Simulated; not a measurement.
# AlN2H4Cl: results and run times by method

AlN2H4Cl (SMILES [NH2][Al]([NH2])[Cl]) has 8 atoms, and is taken here as neutral and with spin multiplicity 3, which need not be its ground state. A run at the PBE0/def2-TZVPD level (199 basis functions) needed 31 s, on 2 threads of an Intel Xeon Platinum 8375C (Ice Lake). Every run below took under a minute.

Neighbour distances: Al–Cl 2.11 Å, Al–N 1.76 Å, N–H 1.01 Å. Single point, run with an electronic-structure code. Settings: def2-TZVPD (199 functions); unrestricted. PBE0 took 31 s on 2 threads of an Intel Xeon Platinum 8375C (Ice Lake). Result: energy −814.18574 hartree.

Another geometry was used too. Neighbour distances: Al–Cl 2.03 Å, Al–N 1.78 Å, N–H 1.01 Å. Single point, computed with an electronic-structure code. Settings: def2-SVP (84 functions); unrestricted; no search from other starts. r²SCAN-D4 took 3.3 s on 2 threads of an Intel Xeon Platinum 8375C (Ice Lake). Result: energy −814.07552 hartree.

The PBE0/def2-TZVPD run was launched with `dft run input.yaml --threads 2 --pin off --max-ram 5220MiB --events-out events.jsonl --progress --plain --runs-dir runs`.

Times are wall-clock times, each measured once on a host shared with other jobs, which makes it rough. The times of the program are those of a development build of December 2026. Unless noted, its times include a search for a lower state from other starts. Results belong to these settings; their convergence is not shown here.
